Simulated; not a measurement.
Timings for C6H7O2P: r²SCAN, CCSD(T) and more

C6H7O2P (SMILES COc1cccc(O)p1) has 16 atoms, and is taken here as neutral and with spin multiplicity 1. A run at the CCSD(T)/def2-SVP level (165 basis functions) needed 2.6 min, on 2 threads of an Arm Neoverse V2. Every run below took under five minutes.

Neighbour distances include: C–P 1.77 Å, C–O 1.35 to 1.41 Å, C–C 1.39 to 1.40 Å, O–H 0.97 Å. Single points, run with an electronic-structure code. Hardware for each run: 2 threads of an Arm Neoverse V2.

Method   Basis                       Energy (hartree)  Correlation energy (hartree)  Wall time  Notes
MP2      def2-TZVPP (388 functions)  −723.44332        −1.57848                      35 s       13 frozen orbitals
CCSD(T)  def2-SVP (165 functions)    −722.68920        −1.38005                      2.6 min    13 frozen orbitals

No ratio is drawn from the two times, since the runs differ in settings.

Another geometry was used too. Neighbour distances include: C–P 1.75 Å, C–O 1.36 to 1.40 Å, C–C 1.38 to 1.39 Å, O–H 0.97 Å. Single point, computed with an electronic-structure code. Settings: def2-SVP (165 functions); no search from other starts. r²SCAN-D4 took 5.7 s on 2 threads of an Arm Neoverse V2. Result: energy −724.00214 hartree, HOMO–LUMO gap 3.94 eV.

The CCSD(T)/def2-SVP run was launched with:
    dft run input.yaml --threads 2 --pin off --max-ram 5220MiB --events-out events.jsonl --progress --plain --runs-dir runs

Each time is the wall time of a single run on a host shared with other jobs, which makes it rough. The times of the program are those of a development build of December 2026. Unless noted, its times include a search for a lower state from other starts. Results belong to these settings; their convergence is not shown here.
